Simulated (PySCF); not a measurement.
# Timings for C3H7BO4S: KT3 and PBE0

C3H7BO4S (SMILES C=C(B(O)O)S(C)(=O)=O) has 16 atoms, and is taken here as neutral and with spin multiplicity 1. An NMR calculation at the PBE0/STO-3G level (56 basis functions) finished in 7.1 s in PySCF, on 1 thread of an Arm Neoverse V1. Every run below took under a minute.

Neighbour distances include: S–O 1.44 Å, C–S 1.81 Å, B–O 1.35 Å, C–C 1.32 Å. NMR calculations, computed with PySCF 2.14.0 (with in-house routines). Settings: density fitting. Each run used 1 thread of an Arm Neoverse V1.
- KT3 (pcseg-1, 165 functions): 36 s; mean C shielding 87.1 ppm, mean H shielding 27.75 ppm, HOMO–LUMO gap 4.61 eV
- PBE0 (STO-3G, 56 functions): 7.1 s; mean C shielding 148.3 ppm, mean H shielding 29.27 ppm, HOMO–LUMO gap 5.36 eV

No ratio is drawn from the two times, since the runs differ in settings.

Times are wall-clock times, each measured once on a shared host, where other jobs can slow it. Results belong to these settings; their convergence is not shown here.
